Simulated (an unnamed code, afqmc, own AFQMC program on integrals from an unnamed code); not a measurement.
# Timings for VN2H4SF: PBE, CCSD(T) and more

VN2H4SF has 9 atoms, and is taken here as neutral and with spin multiplicity 1. A run at the CCSD(T)/def2-QZVPP level (454 basis functions) took 46 s in the unnamed code, on one NVIDIA H100 GPU and 1 thread of an AMD EPYC 7R13 (Zen 3).

Neighbour distances: V–S 1.99 Å, V–F 1.73 Å, V–N 1.80 Å, N–H 1.01 to 1.02 Å. Single points, run with the unnamed code. Each run used one NVIDIA H100 GPU and 1 thread of an AMD EPYC 7R13 (Zen 3).

| Method | Basis | Energy (hartree) | Correlation energy (hartree) | Wall time | Notes |
| --- | --- | --- | --- | --- | --- |
| PBE | def2-TZVP (199 functions) | −1553.62084 | – | 7.5 s | unrestricted |
| r²SCAN | def2-TZVP (199 functions) | −1554.07239 | – | 12 s | unrestricted |
| HF | def2-SVP (111 functions) | −1550.67037 | – | 8.0 s | unrestricted |
| B3LYP | def2-TZVP (199 functions) | −1554.23708 | – | 12 s | unrestricted |
| PBE0 | def2-TZVP (199 functions) | −1553.61496 | – | 12 s | unrestricted |
| ωB97M-V | def2-TZVP (199 functions) | −1554.01700 | – | 17 s | unrestricted |
| B2PLYP | def2-TZVP (199 functions) | −1553.69259 | – | 9.5 s | 17 frozen orbitals; unrestricted |
| CCSD(T) | def2-QZVPP (454 functions) | −1552.52317 | −1.30897 | 46 s | 17 frozen orbitals |

No ratio to PBE/def2-TZVP is drawn for the higher levels, because of different settings or searches for a lower state. ⟨S²⟩ of the unrestricted determinant reaches 0.90, against 0.00 for a pure spin state. A busy host probably lengthened several of these runs.

The geometry is the same as above. Single point, run with afqmc (an in-house AFQMC program). Settings: def2-SVP (111 functions); 32 correlated electrons; integrals made beforehand. AFQMC/CISD (phaseless, with the CISD trial state; statistical error 0.65 millihartree) result: energy −1551.63374 hartree.

The CCSD(T)/def2-QZVPP run was launched with `dft run in.yaml --threads 1 --pin off --events-out ev --progress --plain --max-ram 24576MiB --backend cuda --devices 0, --max-vram 18GiB`.

Each time is the wall time of a single run on a host shared with other jobs, which makes it rough. Other jobs may have used the GPU too. The unnamed code was a development build of December 2026, and later builds may differ in speed. Unless noted, its times include a search for a lower state from other starts. The results hold for the settings shown, and need not be converged.
